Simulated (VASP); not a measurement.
# How long does r²SCAN take for MgBe3?

The system is a crystal of composition MgBe3. A relaxation of cell and atoms at the r²SCAN level (4 atoms, 6×6×6 k mesh) took 2.9 min in VASP, with 1 MPI rank on an Intel Xeon.

Starting cell: 4 atoms, space group R-3m, edges of 4.792 Å, angles of 44.8°, 12.42 Å³ per atom. Relaxation of cell and atoms, computed with VASP 6.6.1. Settings: plane waves to 600 eV with PAW (Be, Mg); an 18×18×18 k mesh; no spin polarisation. PBE took 11 min with 1 MPI rank on an Intel Xeon (Emerald Rapids). Result: relaxed volume 12.39 Å³/atom, no gap.

Starting cell: 4 atoms, space group Pm-3m, edges of 3.950 Å, angles of 90°, 15.41 Å³ per atom. Relaxation of cell and atoms, run with VASP 6.6.1. Settings: plane waves to 660 eV with PAW (Be, Mg); a 6×6×6 k mesh; no spin polarisation. r²SCAN took 2.9 min with 1 MPI rank on an Intel Xeon. Result: relaxed volume 11.36 Å³/atom, no gap.

The time of r²SCAN includes a first relaxation with PBE, which took 66 s.

Each step of the r²SCAN run was launched with `mpirun -np 1 vasp_std > vasp.out`.

Each time is the wall time of a single run on a shared host, where other jobs can slow it. Results belong to these settings; their convergence is not shown here.
